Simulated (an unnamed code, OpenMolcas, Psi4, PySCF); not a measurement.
# What CCSD(T) cost for InHOF2

InHOF2 (SMILES [OH][In]([F])[F]) has 5 atoms, and is taken here as neutral and with spin multiplicity 1. A run at the CCSD(T)/def2-TZVPP level (157 basis functions) took 34 s in the unnamed code, on 4 threads of an Arm Neoverse V1.

Neighbour distances: In–F 1.92 to 1.93 Å, In–O 1.95 Å, O–H 0.96 Å. Single points, run with the unnamed code. Settings: core potential. Hardware for each run: 4 threads of an Arm Neoverse V1.

| Method | Basis | Energy (hartree) | Correlation energy (hartree) | HOMO–LUMO gap (eV) | Dipole (D) | Wall time | Notes |
| --- | --- | --- | --- | --- | --- | --- | --- |
| LDA | def2-TZVPP (157 functions) | −463.71998 | – | 4.06 | – | 0.60 s |  |
| BLYP-D4 | def2-TZVPP (157 functions) | −465.78896 | – | 4.07 | – | 0.95 s |  |
| B97M-V | def2-TZVPP (157 functions) | −465.74845 | – | 4.70 | – | 4.0 s |  |
| r²SCAN-D4 | def2-TZVPP (157 functions) | −465.79900 | – | 4.77 | 2.17 | 2.2 s | also forces |
| HSE06-D4 | def2-TZVPP (157 functions) | −465.55999 | – | 6.03 | – | 1.4 s |  |
| PBE0-D4 | def2-TZVPP (157 functions) | −465.57252 | – | 6.82 | – | 1.2 s |  |
| r²SCANh-D4 | def2-TZVPP (157 functions) | −465.76636 | – | 5.76 | – | 2.2 s |  |
| B2PLYP | def2-TZVPP (157 functions) | −465.48260 | – | – | – | 2.3 s | 7 frozen orbitals |
| MP2 | def2-QZVPP (283 functions) | −465.02787 | −1.28629 | – | – | 4.8 s | 7 frozen orbitals |
| RPA@PBE | def2-TZVPP (157 functions) | −465.15091 | −1.49886 | – | – | 2.6 s | 7 frozen orbitals |
| CCSD(T) | def2-TZVPP (157 functions) | −464.77426 | −1.04868 | – | – | 34 s | 7 frozen orbitals |

At the same numerical settings on the same kind of machine, B2PLYP/def2-TZVPP took about 0.58 times as long as B97M-V/def2-TZVPP, RPA@PBE/def2-TZVPP about 0.66 times and CCSD(T)/def2-TZVPP about 8.5 times. A ratio under one can come from fewer iterations or a quieter host. No ratio to B97M-V/def2-TZVPP is drawn for MP2/def2-QZVPP, since the runs differ in settings.

Another geometry was used too. Neighbour distances: In–F 1.92 to 1.94 Å, In–O 1.95 Å, O–H 0.96 Å. Single points, run with PySCF 2.14.0. Settings: def2-TZVPP (157 functions); core potential. Each run used 1 thread of an Intel Xeon Platinum 8259CL (Cascade Lake).

| Method | Energy (hartree) | Correlation energy (hartree) | HOMO–LUMO gap (eV) | Dipole (D) | Notes |
| --- | --- | --- | --- | --- | --- |
| PBE-D4 | −465.58498 | – | 4.16 | 2.16 |  |
| r²SCAN-D4 | −465.79900 | – | 4.77 | 2.19 |  |
| M06-2X | −465.67870 | – | 9.45 | 2.21 |  |
| B2PLYP | −465.48261 | – | – | – | 7 frozen orbitals |
| MP2 | −464.75214 | −1.02654 | – | – | 7 frozen orbitals |

No ratio to PBE-D4 is drawn for the higher levels, since the runs differ in settings.

Neighbour distances: In–F 1.92 to 1.93 Å, In–O 1.95 Å, O–H 0.96 Å. Single points, run with Psi4 1.11. Settings: density fitting; core potential. Each one ran with 2 threads of an Intel Xeon 6975P-C (Granite Rapids).

| Method | Basis | Energy (hartree) | Correlation energy (hartree) | HOMO–LUMO gap (eV) | Dipole (D) | Notes |
| --- | --- | --- | --- | --- | --- | --- |
| PBE-D4 | def2-TZVPP (157 functions) | −465.58509 | – | 4.16 | 2.17 |  |
| r²SCAN-D4 | def2-TZVPP (157 functions) | −465.79928 | – | 4.78 | 2.20 |  |
| B3LYP-D4 | def2-TZVPP (157 functions) | −465.91382 | – | 6.18 | 2.22 |  |
| MP2 | def2-QZVPP (283 functions) | −465.02744 | −1.28602 | – | – | 7 frozen orbitals; density fitting for correlation |
| CCSD(T) | def2-TZVPP (157 functions) | −464.77462 | −1.04917 | – | – | 7 frozen orbitals; density fitting for correlation |

No ratio to PBE-D4/def2-TZVPP is drawn for the higher levels, since the runs differ in settings.

Another geometry was used too. Neighbour distances: In–F 1.95 to 1.96 Å, In–O 1.93 Å, O–H 0.96 Å. Single points with forces, computed with OpenMolcas 26.06. Settings: def2-SVPD (109 functions); core potential. Each run used 1 thread of an Intel Xeon Platinum 8259CL (Cascade Lake).

| Method | Energy (hartree) | HOMO–LUMO gap (eV) | Dipole (D) |
| --- | --- | --- | --- |
| PBE | −465.25107 | 4.10 | 1.65 |
| PBE0 | −465.23798 | 6.74 | 1.62 |

The CCSD(T)/def2-TZVPP (unnamed code) run was launched with `dft run in.yaml --threads 4 --pin off --events-out ev --progress --plain --max-ram 10444MiB`.

Each time is the wall time of a single run on a host shared with other jobs, which makes it rough. The times of the unnamed code are those of a development build of December 2026. Unless noted, its times include a search for a lower state from other starts. Results belong to these settings; their convergence is not shown here.
